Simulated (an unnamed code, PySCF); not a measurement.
# What PBE and CCSD(T) cost for S2

S2 has 2 atoms, and is taken here with a charge of −1 and with spin multiplicity 4, which need not be its ground state.

Neighbour distances: S–S 1.98 Å. Single points, computed with the unnamed code. Settings: STO-3G (18 functions); unrestricted. Each run used 1 thread of an Arm Neoverse V1.

| Method | Energy (hartree) | Correlation energy (hartree) | Wall time | Notes |
| --- | --- | --- | --- | --- |
| PBE | −786.81172 | – | 1.1 s |  |
| SVWN5 | −784.37384 | – | 0.60 s |  |
| r²SCAN | −787.15776 | – | 3.3 s |  |
| HF | −785.95217 | – | 0.12 s |  |
| B3LYP | −787.17537 | – | 0.84 s |  |
| PBE0 | −786.92278 | – | 0.90 s |  |
| ωB97M-V | −787.23778 | – | 11 s |  |
| B2PLYP | −786.84349 | – | 1.1 s | 10 frozen orbitals |
| MP2 | −785.96188 | −0.00972 | 0.14 s | 10 frozen orbitals |
| RPA@PBE | −786.02659 | −0.09036 | 1.1 s | 10 frozen orbitals |
| CCSD(T) | −785.98882 | −0.03665 | 0.18 s | 10 frozen orbitals |
| CCSDT | −785.98883 | −0.03666 | 0.30 s | 10 frozen orbitals |
| CCSDT(Q) | −785.98883 | −0.03666 | 0.34 s | 10 frozen orbitals |
| CCSDTQ | −785.98883 | −0.03666 | 1.2 s | 10 frozen orbitals |

No ratio to PBE is drawn for the higher levels, because of different settings or searches for a lower state. The T1 diagnostic reaches 0.085, so coupled cluster is less dependable here than usual.

Another geometry was used too. Neighbour distances: S–S 1.91 Å. Single points, run with PySCF 2.14.0 (with in-house routines). Settings: unrestricted. Each run used 1 thread of an Arm Neoverse V1.

| Method | Basis | Energy (hartree) | Correlation energy (hartree) | Notes |
| --- | --- | --- | --- | --- |
| HF | aug-cc-pVTZ (100 functions) | −795.04846 | – | density fitting |
| PBE0-D3(BJ) | ma-def2-TZVP (82 functions) | −796.09327 | – | density fitting |
| MP2 | aug-cc-pVTZ (100 functions) | −795.38092 | −0.33254 | 10 frozen orbitals |
| CCSD(T) | aug-cc-pVTZ (100 functions) | −795.42896 | −0.38059 | 10 frozen orbitals |

The highest filled level lies above zero in at least one run, where the extra charge is then held only by the finite basis. MP2/aug-cc-pVTZ gives 87 % of the correlation energy of CCSD(T)/aug-cc-pVTZ. The T1 diagnostic reaches 0.059, so coupled cluster is less dependable here than usual.

The CCSDTQ/STO-3G run was launched with `dft run run.yaml --threads 1 --pin off --max-ram 2610MiB --events-out events.jsonl --progress --plain --runs-dir runs`.

Times are wall-clock times, each measured once on a shared host, where other jobs can slow it. The unnamed code was a development build of December 2026, and later builds may differ in speed. Unless noted, its times include a search for a lower state from other starts. The results hold for the settings shown, and need not be converged.
